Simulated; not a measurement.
# The cost of calculations on MnAu3

The system is a crystal of composition MnAu3. A relaxation of cell and atoms at the r²SCAN level (4 atoms, 12×12×12 k mesh) needed 5.6 min, on 1 thread of a virtual AMD Turin (Zen 5). Every run below took under ten minutes.

Starting cell: 4 atoms, space group Pm-3m, edges of 4.081 Å, angles of 90°, 17.00 Å³ per atom. Relaxations of cell and atoms, computed with an electronic-structure code. Further output: populations. Settings: a 12×12×12 k mesh; spin-polarised.

| Method | Basis | Relaxed volume (Å³/atom) | Gap (eV) | Net moment (μB) | Wall time | Hardware |
| --- | --- | --- | --- | --- | --- | --- |
| PBE | PAW, 420 eV | 17.43 | none | 4.44 | 3.9 min | 1 thread, Intel Xeon Platinum 8488C (Sapphire Rapids) |
| r²SCAN | PAW, 500 eV | 17.15 | none | 4.63 | 5.6 min | 1 thread, virtual AMD Turin (Zen 5) |

No ratio is drawn from the two times, since the runs differ in hardware and settings.

The r²SCAN run was launched with `dft run input.yaml --threads 1 --pin off --max-ram 3072MiB --backend cpu --events-out ev --progress --plain --runs-dir out`.

Times are wall-clock times, each measured once on a host shared with other jobs, which makes it rough. The program was a development build of December 2026, and later builds may differ in speed. With spin, its times can include a search for a lower state. Some runs may not have reached the lowest state. Results belong to these settings; their convergence is not shown here.
